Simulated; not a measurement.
# Timings for C2H4FN: PBE, CCSD(T) and more

C2H4FN (SMILES C#N.CF) has 8 atoms, and is taken here as neutral and with spin multiplicity 1. A run at the CCSD(T)/def2-TZVPPD level (219 basis functions) took 53 s, on 4 threads of an Arm Neoverse V1.

Neighbour distances: C–F 1.39 Å, C–N 1.15 Å, C–H 1.07 to 1.09 Å. No bond of normal length joins CHN and CH3F, which come within 2.05 Å. Single points, run with an electronic-structure code. Each one ran with 4 threads of an Arm Neoverse V1.

| Method | Basis | Energy (hartree) | Correlation energy (hartree) | Wall time | Notes |
| --- | --- | --- | --- | --- | --- |
| BLYP-D4 | def2-TZVPPD (219 functions) | −233.22714 | – | 1.3 s |  |
| PBE-D4 | def2-TZVPPD (219 functions) | −233.00459 | – | 1.2 s |  |
| B97M-V | def2-TZVPPD (219 functions) | −233.22163 | – | 4.6 s |  |
| r²SCAN-D4 | def2-TZVPPD (219 functions) | −233.14418 | – | 2.0 s |  |
| HF | STO-3G (24 functions) | −228.84781 | – | 0.10 s |  |
| B3LYP-D4 | def2-TZVPPD (219 functions) | −233.28336 | – | 1.7 s |  |
| HSE06-D4 | def2-TZVPPD (219 functions) | −232.99787 | – | 1.6 s |  |
| ωB97M-V | def2-TZVPPD (219 functions) | −233.18810 | – | 4.5 s |  |
| B2PLYP | def2-TZVPPD (219 functions) | −233.11090 | – | 2.8 s | 4 frozen orbitals |
| MP2 | def2-QZVPPD (387 functions) | −232.86534 | −0.83566 | 11 s | 4 frozen orbitals |
| CCSD(T) | def2-TZVPPD (219 functions) | −232.85271 | −0.83259 | 53 s | 4 frozen orbitals |

At the same numerical settings on the same kind of machine, ωB97M-V/def2-TZVPPD took about 3.8 times as long as PBE-D4/def2-TZVPPD, B2PLYP/def2-TZVPPD about 2.3 times and CCSD(T)/def2-TZVPPD about 44 times. No ratio to PBE-D4/def2-TZVPPD is drawn for MP2/def2-QZVPPD, since the runs differ in settings.

The CCSD(T)/def2-TZVPPD run was launched with `dft run in.yaml --threads 4 --pin off --events-out ev --progress --plain --max-ram 9574MiB`.

Times are wall-clock times, each measured once on a shared host, where other jobs can slow it. The program was a development build of December 2026, and later builds may differ in speed. Unless noted, its times include a search for a lower state from other starts. Results belong to these settings; their convergence is not shown here.
